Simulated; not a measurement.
MnF: results and run times by method

MnF has 2 atoms, and is taken here with a charge of +1 and with spin multiplicity 4, which need not be its ground state. A run at the CCSDT(Q)/def2-SVP level (45 basis functions) finished in 4.3 min, on 1 thread of an AMD EPYC.

Neighbour distances: Mn–F 1.79 Å. Single points, run with an electronic-structure code. Settings: def2-SVP (45 functions). Hardware for each run: 1 thread of an AMD EPYC.

Method    Energy (hartree)  Correlation energy (hartree)  Wall time  Notes
LDA       −1247.25698       –                             26 s       unrestricted
PBE       −1249.94603       –                             55 s       unrestricted
B97M-V    −1249.96464       –                             2.6 min    unrestricted
r²SCAN    −1250.21690       –                             89 s       unrestricted
HF        −1248.71204       –                             21 s       unrestricted
B3LYP     −1250.29954       –                             55 s       unrestricted
PBE0      −1249.96508       –                             53 s       unrestricted
ωB97M-V   −1250.17573       –                             2.1 min    unrestricted
B2PLYP    −1249.91855       –                             70 s       10 frozen orbitals; unrestricted
RPA@PBE   −1249.12398       −0.49249                      51 s       10 frozen orbitals; unrestricted
CCSD(T)   −1248.97416       −0.29535                      2.8 min    10 frozen orbitals; restricted open-shell
CCSDT(Q)  −1248.97687       −0.29805                      4.3 min    10 frozen orbitals; restricted open-shell

No ratio to PBE is drawn for the higher levels, because of different settings or searches for a lower state. ⟨S²⟩ of the unrestricted determinant reaches 4.69, against 3.75 for a pure spin state. CCSDT(Q) lies 2.71 millihartree below CCSD(T). A busy host probably lengthened the runs of LDA, HF and CCSD(T).

The CCSDT(Q) run was launched with:
    dft run in.yaml --threads 1 --pin off --events-out ev --progress --plain --max-ram 2393MiB

Times are wall-clock times, each measured once on a host shared with other jobs, which makes it rough. The times of the program are those of a development build of December 2026. Unless noted, its times include a search for a lower state from other starts. The results hold for the settings shown, and need not be converged.
